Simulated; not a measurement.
# CH5FGeO2 at 8 levels of theory: results, times and hardware

CH5FGeO2 (SMILES C[O][GeH]([OH])[F]) has 10 atoms, and is taken here as neutral and with spin multiplicity 1. A run at the CCSD(T)/def2-TZVPP level (242 basis functions) needed 9.5 s, on one NVIDIA H100 GPU and 2 threads of an AMD EPYC 7R13 (Zen 3). Every run below took under a minute.

Neighbour distances include: Ge–F 1.74 Å, Ge–O 1.75 Å, C–O 1.42 Å, Ge–H 1.52 Å. Single points, computed with an electronic-structure code.

| Method | Basis | Energy (hartree) | Correlation energy (hartree) | HOMO–LUMO gap (eV) | Dipole (D) | Wall time | Hardware | Notes |
| --- | --- | --- | --- | --- | --- | --- | --- | --- |
| PBE-D4 | def2-TZVPP (242 functions) | −2367.99861 | – | 6.09 | 1.56 | 3.3 s | 2 threads, AMD EPYC 7R13 (Zen 3) | also forces |
| r²SCAN-D4 | def2-TZVPP (242 functions) | −2368.47531 | – | 6.92 | 1.62 | 6.0 s | 2 threads, AMD EPYC 7R13 (Zen 3) | also forces |
| B3LYP-D4 | def2-TZVPP (242 functions) | −2368.67979 | – | 8.14 | 1.67 | 6.5 s | 2 threads, AMD EPYC 7R13 (Zen 3) | also forces |
| PBE0-D4 | def2-TZVPP (242 functions) | −2368.05688 | – | 8.78 | – | 4.4 s | 2 threads, AMD EPYC 7R13 (Zen 3) |  |
| ωB97M-V | def2-TZVPP (242 functions) | −2368.41261 | – | 12.97 | 1.65 | 14 s | 2 threads, AMD EPYC 7R13 (Zen 3) | also forces |
| B2PLYP | def2-TZVPP (242 functions) | −2368.07000 | – | – | – | 7.0 s | 2 threads, AMD EPYC 7R13 (Zen 3) | 13 frozen orbitals |
| MP2 | def2-QZVPP (467 functions) | −2367.07903 | −1.49253 | – | – | 7.5 s | 1 × NVIDIA H100 + 2 threads, AMD EPYC 7R13 (Zen 3) | 13 frozen orbitals |
| CCSD(T) | def2-TZVPP (242 functions) | −2366.73982 | −1.21002 | – | – | 9.5 s | 1 × NVIDIA H100 + 2 threads, AMD EPYC 7R13 (Zen 3) | 13 frozen orbitals |

At the same numerical settings on the same kind of machine, r²SCAN-D4/def2-TZVPP took about 1.8 times as long as PBE-D4/def2-TZVPP, and ωB97M-V/def2-TZVPP about 4.3 times. No ratio to PBE-D4/def2-TZVPP is drawn for some of the others, since the runs differ in hardware or settings.

Neighbour distances at the start include: Ge–F 1.76 Å, Ge–O 1.71 to 1.72 Å, C–O 1.42 Å, Ge–H 1.48 Å. Geometry optimisation, computed with an electronic-structure code. Settings: def2-TZVP (202 functions). PBE0-D4 took 46 s on one NVIDIA H100 GPU and 2 threads of an AMD EPYC 7R13 (Zen 3). Result: energy −2368.05442 hartree, dipole 0.73 D.

The CCSD(T)/def2-TZVPP run was launched with `dft run in.yaml --threads 2 --pin off --events-out ev --progress --plain --max-ram 32768MiB --backend cuda --devices 0, --max-vram 18GiB`.

Times are wall-clock times, each measured once on a shared host, where other jobs can slow it. Other jobs may have used the GPU too. The program was a development build of December 2026, and later builds may differ in speed. Unless noted, its times include a search for a lower state from other starts. Results belong to these settings; their convergence is not shown here.
